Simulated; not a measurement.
How long does CCSD(T) take for CHAlFNO?

CHAlFNO has 6 atoms, and is taken here with a charge of +1 and with spin multiplicity 2. A run at the CCSD(T)/def2-QZVPP level (328 basis functions) needed 25 s, on one NVIDIA H100 GPU and 2 threads of an AMD EPYC 7R13 (Zen 3). Every run below took under a minute.

Neighbour distances include: Al–F 1.64 Å, Al–N 1.76 Å, C–O 1.16 Å, C–N 1.20 Å. Single points, run with an electronic-structure code. Settings: unrestricted.

Method     Basis                       Energy (hartree)  Correlation energy (hartree)  Wall time  Hardware                                            Notes
PBE-D4     def2-TZVPP (180 functions)  −510.39889        –                             13 s       2 threads, AMD EPYC 7R13 (Zen 3)
r²SCAN-D4  def2-TZVPP (180 functions)  −510.65607        –                             18 s       2 threads, AMD EPYC 7R13 (Zen 3)
B3LYP-D4   def2-TZVPP (180 functions)  −510.82963        –                             14 s       2 threads, AMD EPYC 7R13 (Zen 3)
PBE0-D4    def2-TZVPP (180 functions)  −510.40150        –                             14 s       2 threads, AMD EPYC 7R13 (Zen 3)
ωB97M-V    def2-TZVPP (180 functions)  −510.71057        –                             38 s       2 threads, AMD EPYC 7R13 (Zen 3)
B2PLYP     def2-TZVPP (180 functions)  −510.51349        –                             28 s       2 threads, AMD EPYC 7R13 (Zen 3)                    9 frozen orbitals
CCSD(T)    def2-TZVPP (180 functions)  −509.89379        −0.87883                      4.4 s      1 × NVIDIA H100 + 2 threads, AMD EPYC 7R13 (Zen 3)  9 frozen orbitals
CCSD(T)    def2-QZVPP (328 functions)  −509.97727        −0.94276                      25 s       1 × NVIDIA H100 + 2 threads, AMD EPYC 7R13 (Zen 3)  9 frozen orbitals

No ratio to PBE-D4/def2-TZVPP is drawn for the higher levels, because of different hardware or settings or searches for a lower state. ⟨S²⟩ of the unrestricted determinant reaches 0.92, against 0.75 for a pure spin state.

The CCSD(T)/def2-QZVPP run was launched with:
    dft run in.yaml --threads 2 --pin off --events-out ev --progress --plain --max-ram 20480MiB --backend cuda --devices 0, --max-vram 18GiB

Each time is the wall time of a single run on a shared host, where other jobs can slow it. Other jobs may have used the GPU too. The times of the program are those of a development build of December 2026. Unless noted, its times include a search for a lower state from other starts. The results hold for the settings shown, and need not be converged.
